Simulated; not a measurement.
# Timings for C3H8FSi: HF and r²SCAN

C3H8FSi (SMILES CC(C)[SiH+]F) has 13 atoms, and is taken here with a charge of +1 and with spin multiplicity 1. A run at the r²SCAN-D4/def2-SVP level (114 basis functions) finished in 2.0 s, on 2 threads of an Arm Neoverse V1. Every run below took under ten seconds.

Neighbour distances include: Si–F 1.58 Å, Si–C 1.89 Å, C–C 1.55 Å, Si–H 1.44 Å. Single points, computed with an electronic-structure code. Each run used 2 threads of an Arm Neoverse V1.
- r²SCAN-D4 (def2-SVP, 114 functions; no search from other starts): 2.0 s; energy −507.80538 hartree
- HF (STO-3G, 37 functions): 0.16 s; energy −500.34331 hartree

No cost ratio is given, since the runs differ in settings.

The r²SCAN-D4/def2-SVP run was launched with `dft run input.yaml --threads 2 --pin off --max-ram 4350MiB --events-out events.jsonl --progress --plain --runs-dir runs`.

Each time is the wall time of a single run on a shared host, where other jobs can slow it. The program was a development build of December 2026, and later builds may differ in speed. Unless noted, its times include a search for a lower state from other starts. The results hold for the settings shown, and need not be converged.
